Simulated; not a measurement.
# C5H7F at 2 levels of theory: results, times and hardware

C5H7F has 13 atoms, and is taken here with a charge of +1 and with spin multiplicity 2. A run at the r²SCAN50-D3(BJ)/STO-3G level (37 basis functions) finished in 4.2 s, on 4 threads of an Arm Neoverse V1. Every run below took under a minute.

Neighbour distances: C–F 1.38 Å, C–C 1.31 to 1.51 Å, C–H 1.08 to 1.09 Å. Single point with forces, computed with an electronic-structure code. Settings: STO-3G (37 functions); unrestricted. r²SCAN50-D3(BJ) took 4.2 s on 4 threads of an Arm Neoverse V1. Result: energy −290.23891 hartree.

Another geometry was used too. Neighbour distances: C–F 1.53 Å, C–C 1.32 to 1.47 Å, C–H 1.03 to 1.17 Å. The geometry need not be a minimum. Single point with forces, computed with an electronic-structure code. Settings: def2-mTZVPP (154 functions); unrestricted; scalar-relativistic. BLYP-D3(BJ)-ATM took 20 s on 4 threads of an Arm Neoverse V1. Result: energy −294.30869 hartree.

The r²SCAN50-D3(BJ)/STO-3G run was launched with `dft run in.yaml --threads 4 --pin off --events-out ev --progress --plain --max-ram 10444MiB`.

Times are wall-clock times, each measured once on a shared host, where other jobs can slow it. The program was a development build of December 2026, and later builds may differ in speed. Unless noted, its times include a search for a lower state from other starts. Results belong to these settings; their convergence is not shown here.
